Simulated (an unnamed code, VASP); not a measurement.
# C8F31 at 2 levels of theory: results, times and hardware

The system is a supercell of composition C8F31 with a charge of +1 per cell. A run at the r²SCAN level (39 atoms, 3×3×3 k mesh) took 7.9 min in VASP, on one NVIDIA H100 GPU and 4 MPI ranks on an AMD EPYC 7R13 (Zen 3).

Cell: 39 atoms, edges of 9.222, 9.222 and 14.274 Å, angles of 140.5°, 140.5° and 53.9°, 12.60 Å³ per atom. Single point with forces, stress and field gradients, run with VASP 6.6.1. Settings: plane waves to 580 eV with PAW (C, F); a 3×3×3 k mesh; no spin polarisation. r²SCAN took 7.9 min on one NVIDIA H100 GPU and 4 MPI ranks on an AMD EPYC 7R13 (Zen 3). Result: largest force 0.186 eV/Å.

The time of r²SCAN includes a first step with PBE, which took 3.9 min. A busy host probably lengthened the run of r²SCAN.

Starting cell: 39 atoms, edges of 9.222, 9.222 and 14.274 Å, angles of 140.5°, 140.5° and 53.9°, 12.60 Å³ per atom. Its atoms' positions may differ from those above. Relaxation of the atoms, computed with the unnamed code. Further output: populations and field gradients. Settings: plane waves to 420 eV with PAW; a 3×3×3 k mesh; no spin polarisation; PBE. Result: gap 3.39 eV.

Each step of the r²SCAN run was launched with `mpirun -np 4 vasp_std > vasp.out`.

Times are wall-clock times, each measured once on a shared host, where other jobs can slow it. Other jobs may have used the GPU too. Gaps lie between the cell's highest filled and lowest empty level on the k mesh. Results belong to these settings; their convergence is not shown here.
